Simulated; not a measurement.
How long does B3LYP take for C2H2F?

C2H2F has 5 atoms, and is taken here with a charge of −1 and with spin multiplicity 1. A run at the B3LYP-D4/def2-TZVPPD level (148 basis functions) took 1.5 s, on 2 threads of an Arm Neoverse V1. Every run below took under ten seconds.

Neighbour distances: C–F 1.52 Å, C–H 1.12 Å. Single points, computed with an electronic-structure code. Settings: def2-TZVPPD (148 functions). Hardware for each run: 2 threads of an Arm Neoverse V1.

Method     Energy (hartree)  HOMO–LUMO gap (eV)  Wall time
PBE-D4     −176.79869        –                   2.0 s
r²SCAN-D4  −176.88915        –                   5.0 s
B3LYP-D4   −176.98919        –                   1.5 s
PBE0-D4    −176.77190        1.84                1.5 s
ωB97M-V    −176.89690        –                   4.4 s

On like hardware and at like settings, r²SCAN-D4 took about 2.5 times as long as PBE-D4, and ωB97M-V about 2.2 times. The highest filled level lies above zero in at least one run, where the extra charge is then held only by the finite basis.

The B3LYP-D4 run was launched with:
    dft run in.yaml --threads 2 --pin off --events-out ev --progress --plain --max-ram 4352MiB

Times are wall-clock times, each measured once on a host shared with other jobs, which makes it rough. The program was a development build of December 2026, and later builds may differ in speed. Unless noted, its times include a search for a lower state from other starts. Results belong to these settings; their convergence is not shown here.
